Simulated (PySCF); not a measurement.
# Timings for AuO4: BLYP, CAM-B3LYP and more

AuO4 has 5 atoms, and is taken here with a charge of −1 and with spin multiplicity 3, which need not be its ground state. A run at the CAM-B3LYP level (88 basis functions) finished in 7.2 s in PySCF, on 2 threads of an Arm Neoverse V1, building on an earlier run. Every run below took under ten seconds.

Neighbour distances: Au–O 2.03 Å, O–O 1.35 Å. Single points with forces, computed with PySCF 2.14.0. Settings: Au def2-SVP with ECP60, O def2-SVP (88 functions); unrestricted; density fitting; started from an earlier run. Hardware for each run: 2 threads of an Arm Neoverse V1.
- BLYP: 5.3 s; energy −436.21120 hartree
- revPBE: 5.4 s; energy −436.24973 hartree
- r²SCAN: 9.7 s; energy −436.15514 hartree
- CAM-B3LYP: 7.2 s; energy −436.05129 hartree

No ratio to BLYP is drawn for r²SCAN or CAM-B3LYP, because of a start from an earlier run. The highest filled level lies above zero in at least one run, where the extra charge is then held only by the finite basis.

The CAM-B3LYP run was launched with `OMP_NUM_THREADS=2 python run.py`.

Times are wall-clock times, each measured once on a host shared with other jobs, which makes it rough. Results belong to these settings; their convergence is not shown here.
